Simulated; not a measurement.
# C3H8O3Si2 at 2 levels of theory: results, times and hardware

C3H8O3Si2 has 16 atoms, and is taken here as neutral and with spin multiplicity 1. A run at the r²SCAN-D4/def2-SVP level (160 basis functions) needed 2.4 s, on 4 threads of an Arm Neoverse V1.

Neighbour distances include: Si–Si 2.76 Å, Si–O 1.61 to 1.64 Å, Si–C 1.92 Å, C–O 1.35 to 1.42 Å. Single points, computed with an electronic-structure code. Each one ran with 4 threads of an Arm Neoverse V1.
- r²SCAN-D4 (def2-SVP, 160 functions; no search from other starts): 2.4 s; energy −923.22677 hartree
- HF (STO-3G, 56 functions): 0.24 s; energy −909.67999 hartree

No cost ratio is given, since the runs differ in settings.

The r²SCAN-D4/def2-SVP run was launched with `dft run input.yaml --threads 4 --pin off --max-ram 7830MiB --events-out events.jsonl --progress --plain --runs-dir runs`.

Each time is the wall time of a single run on a shared host, where other jobs can slow it. The times of the program are those of a development build of December 2026. Unless noted, its times include a search for a lower state from other starts. The results hold for the settings shown, and need not be converged.
